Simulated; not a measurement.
# What HF and r²SCAN cost for C3H5Zn

C3H5Zn (SMILES [CH2][C](=C)[ZnH]) has 9 atoms, and is taken here as neutral and with spin multiplicity 2. A run at the r²SCAN-D4/def2-SVP level (98 basis functions) needed 5.1 s, on 2 threads of an Intel Xeon at 2.5 GHz (Skylake/Cascade Lake). Every run below took under a minute.

Neighbour distances: Zn–C 1.99 Å, C–C 1.38 Å, Zn–H 1.54 Å, C–H 1.08 Å. Single points, computed with an electronic-structure code. Settings: unrestricted. Each one ran with 2 threads of an Intel Xeon at 2.5 GHz (Skylake/Cascade Lake).

| Method | Basis | Energy (hartree) | Wall time | Notes |
| --- | --- | --- | --- | --- |
| r²SCAN-D4 | def2-SVP (98 functions) | −1896.19733 | 5.1 s | no search from other starts |
| HF | STO-3G (38 functions) | −1872.45444 | 21 s |  |

No ratio is drawn from the two times, since the runs differ in settings. ⟨S²⟩ of the unrestricted determinant reaches 3.13, against 0.75 for a pure spin state.

The r²SCAN-D4/def2-SVP run was launched with `dft run input.yaml --threads 2 --pin off --max-ram 4350MiB --events-out events.jsonl --progress --plain --runs-dir runs`.

Each time is the wall time of a single run on a host shared with other jobs, which makes it rough. The program was a development build of December 2026, and later builds may differ in speed. Unless noted, its times include a search for a lower state from other starts. Results belong to these settings; their convergence is not shown here.
